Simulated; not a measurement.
# C2H4AlSi: results and run times by method

C2H4AlSi has 8 atoms, and is taken here as neutral and with spin multiplicity 2. A run at the r²SCAN-D4/def2-SVP level (84 basis functions) finished in 3.6 s, on 2 threads of an Intel Xeon at 2.5 GHz (Skylake/Cascade Lake).

Neighbour distances include: Al–Si 2.38 Å, Si–C 1.97 Å, Al–C 2.20 Å, C–C 1.22 Å. Single points, run with an electronic-structure code. Settings: unrestricted. Each one ran with 2 threads of an Intel Xeon at 2.5 GHz (Skylake/Cascade Lake).

| Method | Basis | Energy (hartree) | Wall time | Notes |
| --- | --- | --- | --- | --- |
| r²SCAN-D4 | def2-SVP (84 functions) | −610.07037 | 3.6 s | no search from other starts |
| HF | STO-3G (32 functions) | −601.58212 | 0.47 s |  |

No cost ratio is given, since the runs differ in settings. ⟨S²⟩ of the unrestricted determinant reaches 1.03, against 0.75 for a pure spin state.

The r²SCAN-D4/def2-SVP run was launched with `dft run input.yaml --threads 2 --pin off --max-ram 4350MiB --events-out events.jsonl --progress --plain --runs-dir runs`.

Times are wall-clock times, each measured once on a host shared with other jobs, which makes it rough. The times of the program are those of a development build of December 2026. Unless noted, its times include a search for a lower state from other starts. The results hold for the settings shown, and need not be converged.
